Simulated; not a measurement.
# Timings for CH9AlOSi2: LDA, CCSD(T) and more

CH9AlOSi2 (SMILES O[CH]([SiH3])[AlH][SiH3]) has 14 atoms, and is taken here as neutral and with spin multiplicity 1. A run at the CCSD(T)/def2-TZVPP level (314 basis functions) took 3.4 min, on 4 threads of an Intel Xeon 6975P-C (Granite Rapids). Every run below took under five minutes.

Neighbour distances include: Al–Si 2.45 Å, Si–C 1.88 Å, Al–C 1.97 Å, C–O 1.44 Å. Single points, computed with an electronic-structure code. Each one ran with 4 threads of an Intel Xeon 6975P-C (Granite Rapids).

| Method | Basis | Energy (hartree) | Correlation energy (hartree) | HOMO–LUMO gap (eV) | Dipole (D) | Wall time | Notes |
| --- | --- | --- | --- | --- | --- | --- | --- |
| LDA | def2-TZVPP (314 functions) | −935.84654 | – | 3.42 | – | 1.2 s |  |
| revPBE-D4 | def2-TZVPP (314 functions) | −940.01058 | – | 3.57 | – | 1.8 s |  |
| B97M-V | def2-TZVPP (314 functions) | −939.96523 | – | 3.90 | – | 6.0 s |  |
| r²SCAN-D4 | def2-TZVPP (314 functions) | −940.04728 | – | 3.97 | 1.61 | 3.6 s | also forces |
| HSE06-D4 | def2-TZVPP (314 functions) | −939.68081 | – | 4.67 | – | 3.0 s |  |
| PBE0-D4 | def2-TZVPP (314 functions) | −939.70727 | – | 5.43 | – | 3.0 s |  |
| r²SCANh-D4 | def2-TZVPP (314 functions) | −940.03640 | – | 4.67 | – | 4.0 s |  |
| PBE-QIDH | def2-TZVPP (314 functions) | −939.42134 | – | – | – | 4.9 s | 17 frozen orbitals |
| MP2 | def2-QZVPP (594 functions) | −938.62568 | −0.80328 | – | – | 27 s | 17 frozen orbitals |
| RPA@PBE | def2-TZVPP (314 functions) | −939.06620 | −1.34702 | – | – | 4.8 s | 17 frozen orbitals |
| CCSD(T) | def2-TZVPP (314 functions) | −938.63986 | −0.84790 | – | – | 3.4 min | 17 frozen orbitals |

On like hardware and at like settings, PBE-QIDH/def2-TZVPP took about 3.9 times as long as LDA/def2-TZVPP, RPA@PBE/def2-TZVPP about 3.8 times and CCSD(T)/def2-TZVPP about 160 times. No ratio to LDA/def2-TZVPP is drawn for r²SCAN-D4/def2-TZVPP or MP2/def2-QZVPP, since the runs differ in settings.

The CCSD(T)/def2-TZVPP run was launched with `dft run in.yaml --threads 4 --pin off --events-out ev --progress --plain --max-ram 10444MiB`.

Times are wall-clock times, each measured once on a shared host, where other jobs can slow it. The program was a development build of December 2026, and later builds may differ in speed. Unless noted, its times include a search for a lower state from other starts. Results belong to these settings; their convergence is not shown here.
